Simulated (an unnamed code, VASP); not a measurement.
# The cost of calculations on TlAsF6

The system is a crystal of composition TlAsF6. A relaxation of cell and atoms at the r²SCAN+rVV10 level (8 atoms, 6×6×4 k mesh) finished in 26 min in VASP, with 1 MPI rank on an AMD EPYC (Zen 5).

Starting cell: 8 atoms, space group P4/mmm, edges of 3.549, 3.549 and 6.405 Å, angles of 90°, 10.09 Å³ per atom. Relaxation of cell and atoms, run with VASP 6.6.1. Settings: plane waves to 660 eV with PAW (As, F, Tl_d); a 6×6×4 k mesh; no spin polarisation. r²SCAN+rVV10 took 26 min with 1 MPI rank on an AMD EPYC (Zen 5). Result: relaxed volume 9.98 Å³/atom, gap 1.45 eV.

The time of r²SCAN+rVV10 includes a first relaxation with PBE, which took 4.7 min.

Starting cell: 8 atoms, space group P1, edges of 3.534, 3.581 and 6.497 Å, angles of 91.4°, 90.4° and 91.2°, 10.27 Å³ per atom. Relaxation of cell and atoms, computed with the unnamed code. Further output: fields on a grid. Settings: plane waves to 420 eV with PAW; a 6×6×4 k mesh; no spin polarisation; PBEsol. Result: relaxed volume 16.78 Å³/atom, gap 1.14 eV.

Each step of the r²SCAN+rVV10 run was launched with `mpirun -np 1 vasp_std > vasp.out`.

Each time is the wall time of a single run on a shared host, where other jobs can slow it. Gaps are read on the k mesh, which can miss the band edges. The results hold for the settings shown, and need not be converged.
